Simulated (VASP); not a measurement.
# How long does r²SCAN take for ZnS?

The system is a crystal of composition ZnS. A run at the r²SCAN level (8 atoms, 4×4×8 k mesh) needed 20 min in VASP, with 1 MPI rank on a virtual AMD Turin.

Cell: 8 atoms, space group P4_12_12, edges of 6.607, 6.607 and 3.646 Å, angles of 90°, 19.89 Å³ per atom. Single points with forces and stress, computed with VASP 6.6.1. Settings: a 4×4×8 k mesh; no spin polarisation.

| Method | Basis | Gap (eV) | Pressure (GPa) | Largest force (eV/Å) | Wall time | Hardware | Notes |
| --- | --- | --- | --- | --- | --- | --- | --- |
| PBE | PAW (S, Zn), 520 eV | 1.59 | 0.2 | 0.002 | 3.6 min | 1 MPI rank, Intel Xeon Platinum 8259CL (Cascade Lake) | also fields on a grid |
| r²SCAN | PAW (S, Zn), 550 eV | 2.15 | −2.0 | 0.015 | 20 min | 1 MPI rank, virtual AMD Turin |  |

No ratio is drawn from the two times, since the runs differ in hardware and settings. The time of r²SCAN includes a first step with PBE, which took 5.2 min. A busy host probably lengthened the run of r²SCAN.

Each step of the r²SCAN run was launched with `mpirun -np 1 vasp_std > vasp.out`.

Times are wall-clock times, each measured once on a shared host, where other jobs can slow it. Gaps are read on the k mesh, which can miss the band edges. Results belong to these settings; their convergence is not shown here.
